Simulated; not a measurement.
# Timings for C2H6BFSi: PBE, CCSD(T) and more

C2H6BFSi (SMILES CC1[SiH2]B1F) has 11 atoms, and is taken here as neutral and with spin multiplicity 1. A run at the CCSD(T)/def2-TZVPP level (250 basis functions) needed 81 s, on 4 threads of an AMD EPYC 7R43 (Zen 3). Every run below took under five minutes.

Neighbour distances include: Si–C 1.99 Å, B–Si 1.94 Å, B–F 1.32 Å, C–C 1.51 Å. Single points, run with an electronic-structure code. Each one ran with 4 threads of an AMD EPYC 7R43 (Zen 3).

| Method | Basis | Energy (hartree) | Correlation energy (hartree) | HOMO–LUMO gap (eV) | Dipole (D) | Wall time | Notes |
| --- | --- | --- | --- | --- | --- | --- | --- |
| PBE-D4 | def2-TZVPP (250 functions) | −493.70046 | – | 3.51 | 1.44 | 1.9 s | also forces |
| r²SCAN-D4 | def2-TZVPP (250 functions) | −493.95744 | – | 3.96 | 1.48 | 3.3 s | also forces |
| PBE0-D4 | def2-TZVPP (250 functions) | −493.74544 | – | 5.55 | – | 2.0 s |  |
| ωB97M-V | def2-TZVPP (250 functions) | −493.98445 | – | 9.62 | 1.42 | 7.5 s | also forces |
| ωB97X-V | def2-TZVPP (250 functions) | −493.98010 | – | 9.98 | – | 5.5 s |  |
| B2PLYP | def2-TZVPP (250 functions) | −493.81193 | – | – | – | 4.0 s | 9 frozen orbitals |
| MP2 | def2-QZVPP (478 functions) | −493.24691 | −0.86949 | – | – | 16 s | 9 frozen orbitals |
| CCSD(T) | def2-TZVPP (250 functions) | −493.24462 | −0.88513 | – | – | 81 s | 9 frozen orbitals |

On like hardware and at like settings, r²SCAN-D4/def2-TZVPP took about 1.7 times as long as PBE-D4/def2-TZVPP, and ωB97M-V/def2-TZVPP about 4.0 times. No ratio to PBE-D4/def2-TZVPP is drawn for the other higher levels, since the runs differ in settings.

The CCSD(T)/def2-TZVPP run was launched with `dft run in.yaml --threads 4 --pin off --events-out ev --progress --plain --max-ram 10444MiB`.

Each time is the wall time of a single run on a shared host, where other jobs can slow it. The times of the program are those of a development build of December 2026. Unless noted, its times include a search for a lower state from other starts. Results belong to these settings; their convergence is not shown here.
